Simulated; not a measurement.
CH8BGaSSn at 11 levels of theory: results, times and hardware

CH8BGaSSn has 13 atoms, and is taken here as neutral and with spin multiplicity 1. A run at the CCSD(T)/def2-SVP level (144 basis functions) finished in 33 s, on 4 threads of an Arm Neoverse V2.

Neighbour distances include: Ga–Sn 3.23 Å, B–Sn 2.26 Å, Ga–S 2.32 Å, B–S 1.76 Å. Single points, computed with an electronic-structure code. Settings: core potential. Hardware for each run: 4 threads of an Arm Neoverse V2.

Method      Basis                       Energy (hartree)  Correlation energy (hartree)  HOMO–LUMO gap (eV)  Dipole (D)  Wall time  Notes
LDA         def2-TZVPP (314 functions)  −2599.74332       –                             3.75                –           2.6 s
revPBE-D4   def2-TZVPP (314 functions)  −2605.02622       –                             3.82                –           4.6 s
B97M-V      def2-TZVPP (314 functions)  −2604.73957       –                             4.30                –           20 s
r²SCAN-D4   def2-TZVPP (314 functions)  −2605.18695       –                             4.21                2.44        11 s       also forces
HSE06-D4    def2-TZVPP (314 functions)  −2604.70259       –                             4.91                –           9.0 s
PBE0-D4     def2-TZVPP (314 functions)  −2604.71793       –                             5.68                –           8.0 s
r²SCAN0-D4  def2-TZVPP (314 functions)  −2605.12472       –                             5.92                –           13 s
B2PLYP      def2-TZVPP (314 functions)  −2604.40496       –                             –                   –           15 s       20 frozen orbitals
MP2         def2-TZVPP (314 functions)  −2602.43168       −1.03244                      –                   –           9.5 s      20 frozen orbitals
RPA@PBE     def2-TZVPP (314 functions)  −2602.98393       −1.67419                      –                   –           14 s       20 frozen orbitals
CCSD(T)     def2-SVP (144 functions)    −2601.71864       −0.78365                      –                   –           33 s       20 frozen orbitals

At the same numerical settings on the same kind of machine, B2PLYP/def2-TZVPP took about 5.6 times as long as LDA/def2-TZVPP, MP2/def2-TZVPP about 3.6 times and RPA@PBE/def2-TZVPP about 5.2 times. No ratio to LDA/def2-TZVPP is drawn for r²SCAN-D4/def2-TZVPP or CCSD(T)/def2-SVP, since the runs differ in settings.

The CCSD(T)/def2-SVP run was launched with:
    dft run in.yaml --threads 4 --pin off --events-out ev --progress --plain --max-ram 10444MiB

Each time is the wall time of a single run on a host shared with other jobs, which makes it rough. The times of the program are those of a development build of December 2026. Unless noted, its times include a search for a lower state from other starts. Results belong to these settings; their convergence is not shown here.
